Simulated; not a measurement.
# What HF and r²SCAN cost for C4H4ClFO2

C4H4ClFO2 (SMILES O=COC=C(F)CCl) has 12 atoms, and is taken here as neutral and with spin multiplicity 1. A run at the r²SCAN-D4/def2-SVP level (136 basis functions) finished in 1.7 s, on 4 threads of an Arm Neoverse V1.

Neighbour distances include: C–Cl 1.80 Å, C–F 1.35 Å, C–O 1.19 to 1.37 Å, C–C 1.33 to 1.48 Å. Single points, run with an electronic-structure code. Each run used 4 threads of an Arm Neoverse V1.

| Method | Basis | Energy (hartree) | Wall time | Notes |
| --- | --- | --- | --- | --- |
| r²SCAN-D4 | def2-SVP (136 functions) | −864.60709 | 1.7 s | no search from other starts |
| HF | STO-3G (48 functions) | −852.19215 | 0.18 s |  |

No cost ratio is given, since the runs differ in settings.

The r²SCAN-D4/def2-SVP run was launched with `dft run input.yaml --threads 4 --pin off --max-ram 7830MiB --events-out events.jsonl --progress --plain --runs-dir runs`.

Each time is the wall time of a single run on a shared host, where other jobs can slow it. The program was a development build of December 2026, and later builds may differ in speed. Unless noted, its times include a search for a lower state from other starts. Results belong to these settings; their convergence is not shown here.
